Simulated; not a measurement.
# B2SiNH6F: results and run times by method

B2SiNH6F (SMILES BN(B)[SiH2]F) has 11 atoms, and is taken here as neutral and with spin multiplicity 1. A run at the CCSD(T)/def2-TZVPP level (250 basis functions) needed 2.1 min, on 4 threads of an Arm Neoverse V2. Every run below took under five minutes.

Neighbour distances include: Si–F 1.60 Å, Si–N 1.75 Å, B–N 1.43 Å, Si–H 1.48 Å. Single points, computed with an electronic-structure code. Each run used 4 threads of an Arm Neoverse V2.

| Method | Basis | Energy (hartree) | Correlation energy (hartree) | HOMO–LUMO gap (eV) | Dipole (D) | Wall time | Notes |
| --- | --- | --- | --- | --- | --- | --- | --- |
| BLYP-D4 | def2-TZVPP (250 functions) | −497.56839 | – | 5.20 | – | 2.1 s |  |
| revPBE-D4 | def2-TZVPP (250 functions) | −497.49679 | – | 5.18 | – | 1.9 s |  |
| B97M-V | def2-TZVPP (250 functions) | −497.51496 | – | 5.78 | – | 8.5 s |  |
| r²SCAN-D4 | def2-TZVPP (250 functions) | −497.47812 | – | 5.81 | 1.10 | 4.4 s | also forces |
| BHLYP-D4 | def2-TZVPP (250 functions) | −497.54331 | – | 10.04 | – | 2.8 s |  |
| HSE06-D4 | def2-TZVPP (250 functions) | −497.23965 | – | 6.74 | – | 2.9 s |  |
| PBE0-D4 | def2-TZVPP (250 functions) | −497.25782 | – | 7.53 | – | 2.7 s |  |
| B2PLYP | def2-TZVPP (250 functions) | −497.34827 | – | – | – | 4.7 s | 9 frozen orbitals |
| MP2 | def2-QZVPP (478 functions) | −496.78445 | −0.83822 | – | – | 21 s | 9 frozen orbitals |
| RPA@PBE | def2-TZVPP (250 functions) | −497.17914 | −1.31138 | – | – | 5.5 s | 9 frozen orbitals |
| CCSD(T) | def2-TZVPP (250 functions) | −496.77516 | −0.84880 | – | – | 2.1 min | 9 frozen orbitals |

With matching settings and hardware, B2PLYP/def2-TZVPP took about 2.2 times as long as BLYP-D4/def2-TZVPP, RPA@PBE/def2-TZVPP about 2.6 times and CCSD(T)/def2-TZVPP about 60 times. No ratio to BLYP-D4/def2-TZVPP is drawn for r²SCAN-D4/def2-TZVPP or MP2/def2-QZVPP, since the runs differ in settings.

The CCSD(T)/def2-TZVPP run was launched with `dft run in.yaml --threads 4 --pin off --events-out ev --progress --plain --max-ram 10444MiB`.

Each time is the wall time of a single run on a host shared with other jobs, which makes it rough. The program was a development build of December 2026, and later builds may differ in speed. Unless noted, its times include a search for a lower state from other starts. Results belong to these settings; their convergence is not shown here.
